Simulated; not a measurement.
# Timings for Mg6Si: PBE, RPA@PBE and more

Mg6Si has 7 atoms, and is taken here with a charge of −1 and with spin multiplicity 2. A run at the RPA@PBE/def2-TZVPD level (253 basis functions) took 26 s, on 4 threads of an Arm Neoverse V1, building on an earlier run. Every run below took under five minutes.

Neighbour distances: Mg–Si 2.77 to 2.85 Å, Mg–Mg 2.91 to 3.01 Å. Single points, computed with an electronic-structure code. Settings: def2-TZVPD (253 functions); unrestricted; no search from other starts; started from an earlier run. Each run used 4 threads of an Arm Neoverse V1.

| Method | Energy (hartree) | Correlation energy (hartree) | Wall time | Notes |
| --- | --- | --- | --- | --- |
| PBE-D4 | −1489.16091 | – | 14 s | also forces |
| r²SCAN-D4 | −1489.83234 | – | 75 s |  |
| B3LYP-D4 | −1490.14608 | – | 43 s |  |
| HSE06-D4 | −1489.24405 | – | 31 s |  |
| PBE0-D4 | −1489.27986 | – | 34 s |  |
| MP2 | −1487.86754 | −1.30389 | 31 s | 11 frozen orbitals |
| RPA@PBE | −1488.59921 | −2.10163 | 26 s | 11 frozen orbitals |

No ratio to PBE-D4 is drawn for the higher levels, since the runs differ in settings. ⟨S²⟩ of the unrestricted determinant reaches 2.46, against 0.75 for a pure spin state.

The RPA@PBE run was launched with `dft run in.yaml --threads 4 --pin off --events-out ev --progress --plain --max-ram 4787MiB`.

Each time is the wall time of a single run on a shared host, where other jobs can slow it. The times of the program are those of a development build of December 2026. Results belong to these settings; their convergence is not shown here.
